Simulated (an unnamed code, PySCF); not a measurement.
# What BLYP and CCSD(T) cost for CH2FInOSe

CH2FInOSe has 7 atoms, and is taken here as neutral and with spin multiplicity 1. A run at the CCSD(T)/def2-TZVPP level (219 basis functions) needed 6.5 min in the unnamed code, on 4 threads of an Arm Neoverse N1.

Neighbour distances include: In–Se 2.46 Å, In–F 1.92 Å, In–O 2.03 Å, In–C 2.66 Å. Single points, computed with the unnamed code. Settings: core potential. Each run used 4 threads of an Arm Neoverse N1.

| Method | Basis | Energy (hartree) | Correlation energy (hartree) | HOMO–LUMO gap (eV) | Dipole (D) | Wall time | Notes |
| --- | --- | --- | --- | --- | --- | --- | --- |
| BLYP-D4 | def2-TZVPP (219 functions) | −2806.18753 | – | 2.39 | – | 3.8 s |  |
| revPBE-D4 | def2-TZVPP (219 functions) | −2806.01243 | – | 2.53 | – | 3.5 s |  |
| B97M-V | def2-TZVPP (219 functions) | −2805.71432 | – | 2.90 | – | 18 s |  |
| r²SCAN-D4 | def2-TZVPP (219 functions) | −2806.17515 | – | 2.87 | 1.32 | 9.5 s | also forces |
| HSE06-D4 | def2-TZVPP (219 functions) | −2805.70275 | – | 3.66 | – | 6.5 s |  |
| PBE0-D4 | def2-TZVPP (219 functions) | −2805.71021 | – | 4.43 | – | 6.5 s |  |
| ωB97X-V | def2-TZVPP (219 functions) | −2805.89425 | – | 8.69 | – | 15 s |  |
| B2PLYP | def2-TZVPP (219 functions) | −2805.48542 | – | – | – | 12 s | 16 frozen orbitals |
| MP2 | def2-QZVPP (402 functions) | −2804.33036 | −1.74978 | – | – | 38 s | 16 frozen orbitals |
| RPA@PBE | def2-TZVPP (219 functions) | −2804.21372 | −1.78049 | – | – | 11 s | 16 frozen orbitals |
| CCSD(T) | def2-TZVPP (219 functions) | −2803.76731 | −1.24577 | – | – | 6.5 min | 16 frozen orbitals |

At the same numerical settings on the same kind of machine, B2PLYP/def2-TZVPP took about 3.1 times as long as BLYP-D4/def2-TZVPP, RPA@PBE/def2-TZVPP about 2.9 times and CCSD(T)/def2-TZVPP about 100 times. No ratio to BLYP-D4/def2-TZVPP is drawn for r²SCAN-D4/def2-TZVPP or MP2/def2-QZVPP, since the runs differ in settings.

Another geometry was used too. Neighbour distances include: In–Se 2.58 Å, In–F 2.01 Å, In–O 2.12 Å, In–C 2.72 Å. Single points, run with PySCF 2.14.0. Settings: core potential. Hardware for each run: 1 thread of an Intel Xeon at 2.7 GHz.

| Method | Basis | Energy (hartree) | HOMO–LUMO gap (eV) | Dipole (D) | Notes |
| --- | --- | --- | --- | --- | --- |
| TPSS | def2-SVP (110 functions) | −2805.51841 | 1.81 | 1.53 | also forces |
| HF | def2-SVP (110 functions) | −2801.92995 | 8.99 | 2.06 | also forces |
| PBE0 | def2-SVP (110 functions) | −2805.12508 | 3.49 | 1.72 | also forces |
| B2PLYP | def2-TZVP (203 functions) | −2805.47243 | – | – | 16 frozen orbitals |

The CCSD(T)/def2-TZVPP run was launched with `dft run in.yaml --threads 4 --pin off --events-out ev --progress --plain --max-ram 10444MiB`.

Each time is the wall time of a single run on a shared host, where other jobs can slow it. The times of the unnamed code are those of a development build of December 2026. Unless noted, its times include a search for a lower state from other starts. Results belong to these settings; their convergence is not shown here.
